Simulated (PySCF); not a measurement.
# How long does B3LYP take for C8H8Yb?

C8H8Yb has 17 atoms, and is taken here with a charge of −1 and with spin multiplicity 1. A run at the B3LYP level (185 basis functions) needed 12 s in PySCF, on 4 threads of an Arm Neoverse V2, building on an earlier run. Every run below took under a minute.

Neighbour distances: Yb–C 2.44 to 2.58 Å, C–C 1.44 to 1.50 Å, C–H 1.10 to 1.11 Å. Single points with forces, run with PySCF 2.14.0. Settings: Yb lcecp-1-SVP with ECP59, C def2-SVP, H def2-SVP (185 functions); density fitting; 13 f electrons in the core, outside the multiplicity; started from an earlier run. Each one ran with 4 threads of an Arm Neoverse V2.

| Method | Energy (hartree) | HOMO–LUMO gap (eV) | Wall time |
| --- | --- | --- | --- |
| M06-L | −348.69160 | 2.30 | 19 s |
| HF | −346.13576 | 7.26 | 6.2 s |
| B3LYP | −348.72098 | 2.59 | 12 s |
| ωB97X | −348.62643 | 6.74 | 16 s |

No ratio to M06-L is drawn for B3LYP or ωB97X, because of a start from an earlier run. The highest filled level lies above zero in at least one run, where the extra charge is then held only by the finite basis.

The B3LYP run was launched with `OMP_NUM_THREADS=4 python run.py`.

Times are wall-clock times, each measured once on a shared host, where other jobs can slow it. The results hold for the settings shown, and need not be converged.
